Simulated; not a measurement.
What PBEsol and HSE06 cost for Na32SiF31

The system is a supercell of composition Na32SiF31. A run at the HSE06 level (64 atoms, 1×1×1 shifted k mesh) needed 28 s, on one NVIDIA H100 GPU and 4 threads of an AMD EPYC 7R13 (Zen 3). Every run below took under a minute.

Cell: 64 atoms, edges of 9.260 Å, angles of 90°, 12.41 Å³ per atom. Single point with forces, populations and analysis of states, run with an electronic-structure code. Settings: plane waves to 420 eV with PAW; a 1×1×1 shifted k mesh; spin-polarised; symmetry off. HSE06 took 28 s on one NVIDIA H100 GPU and 4 threads of an AMD EPYC 7R13 (Zen 3). Result: gap 3.15 eV, largest force 0.026 eV/Å, net moment 3.00 μB.

Starting cell: 64 atoms, edges of 9.260 Å, angles of 90°, 12.41 Å³ per atom. Its atoms' positions may differ from those above. Relaxation of the atoms, run with an electronic-structure code. Further output: populations. Settings: plane waves to 420 eV with PAW; a 1×1×1 shifted k mesh; spin-polarised; symmetry off. PBEsol took 9.1 s on one NVIDIA H100 GPU and 4 threads of an AMD EPYC 7R13 (Zen 3). Result: gap 1.79 eV, net moment 3.00 μB.

The HSE06 run was launched with:
    dft run in.yaml --threads 4 --pin off --max-ram 42750MiB --runs-dir r --events-out ev --progress --plain --backend cuda --devices 0, --max-vram 37GiB

Each time is the wall time of a single run on a host shared with other jobs, which makes it rough. Other jobs may have used the GPU too. The program was a development build of December 2026, and later builds may differ in speed. With spin, its times can include a search for a lower state. Gaps lie between the cell's highest filled and lowest empty level on the k mesh. Results belong to these settings; their convergence is not shown here.
